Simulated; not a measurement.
# The cost of calculations on Te4

Te4 has 4 atoms, and is taken here with a charge of −2 and with spin multiplicity 3, which need not be its ground state. A run at the PBE0-D4/def2-TZVPD level (236 basis functions) took 1.7 min, on 4 threads of an Arm Neoverse V1. Every run below took under five minutes.

Neighbour distances: Te–Te 2.79 to 2.83 Å. Single points, run with an electronic-structure code. Settings: def2-TZVPD (236 functions); unrestricted; no search from other starts; core potential. Each one ran with 4 threads of an Arm Neoverse V1.
- PBE-D4 (started from an earlier run): 8.0 s; energy −1072.21325 hartree
- r²SCAN-D4 (started from an earlier run): 18 s; energy −1072.64206 hartree
- PBE0-D4: 1.7 min; energy −1072.26378 hartree

No ratio to PBE-D4 is drawn for r²SCAN-D4 or PBE0-D4, because of different settings or a start from an earlier run. The highest filled level lies above zero in at least one run, where the extra charge is then held only by the finite basis.

The PBE0-D4 run was launched with `dft run in.yaml --threads 4 --pin off --events-out ev --progress --plain --max-ram 3916MiB`.

Each time is the wall time of a single run on a shared host, where other jobs can slow it. The times of the program are those of a development build of December 2026. The results hold for the settings shown, and need not be converged.
